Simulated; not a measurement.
# Timings for InSi2H4OF: r²SCAN, CCSD(T) and more

InSi2H4OF has 9 atoms, and is taken here as neutral and with spin multiplicity 1. A run at the CCSD(T)/def2-SVP level (110 basis functions) needed 15 s, on 2 threads of an Arm Neoverse V2. Every run below took under a minute.

Neighbour distances include: In–O 2.12 Å, Si–Si 2.38 Å, Si–F 1.69 Å, Si–O 1.65 Å. Single points, computed with an electronic-structure code. Settings: core potential. Hardware for each run: 2 threads of an Arm Neoverse V2.
- MP2 (def2-TZVPP, 252 functions; 16 frozen orbitals): 8.7 s; energy −944.96099 hartree, correlation energy −1.00360 hartree
- CCSD(T) (def2-SVP, 110 functions; 16 frozen orbitals): 15 s; energy −944.21327 hartree, correlation energy −0.69675 hartree

No cost ratio is given, since the runs differ in settings.

Another geometry was used too. Neighbour distances include: In–O 2.15 Å, Si–Si 2.32 Å, Si–F 1.70 Å, Si–O 1.58 Å. Single point, computed with an electronic-structure code. Settings: def2-SVP (110 functions); no search from other starts; core potential. r²SCAN-D4 took 2.7 s on 2 threads of an Arm Neoverse V2. Result: energy −946.33282 hartree, HOMO–LUMO gap 4.29 eV.

The CCSD(T)/def2-SVP run was launched with `dft run input.yaml --threads 2 --pin off --max-ram 4350MiB --events-out events.jsonl --progress --plain --runs-dir runs`.

Each time is the wall time of a single run on a host shared with other jobs, which makes it rough. The program was a development build of December 2026, and later builds may differ in speed. Unless noted, its times include a search for a lower state from other starts. Results belong to these settings; their convergence is not shown here.
